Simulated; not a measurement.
# What PBE and PBE0 cost for C4H12Mo

C4H12Mo has 17 atoms, and is taken here with a charge of −1 and with spin multiplicity 4, which need not be its ground state. A run at the PBE0-D4/def2-TZVPD level (296 basis functions) took 69 s, on 4 threads of an Arm Neoverse V1. Every run below took under five minutes.

Neighbour distances: Mo–C 2.08 Å, C–H 1.11 Å. Single points, computed with an electronic-structure code. Settings: def2-TZVPD (296 functions); unrestricted; no search from other starts; core potential. Hardware for each run: 4 threads of an Arm Neoverse V1.
- PBE-D4 (started from an earlier run): 35 s; energy −227.65163 hartree
- r²SCAN-D4 (started from an earlier run): 75 s; energy −227.78139 hartree
- PBE0-D4: 69 s; energy −227.63110 hartree

No ratio to PBE-D4 is drawn for r²SCAN-D4 or PBE0-D4, because of different settings or a start from an earlier run. The highest filled level lies above zero in at least one run, where the extra charge is then held only by the finite basis.

The PBE0-D4 run was launched with `dft run in.yaml --threads 4 --pin off --events-out ev --progress --plain --max-ram 4787MiB`.

Each time is the wall time of a single run on a shared host, where other jobs can slow it. The times of the program are those of a development build of December 2026. The results hold for the settings shown, and need not be converged.
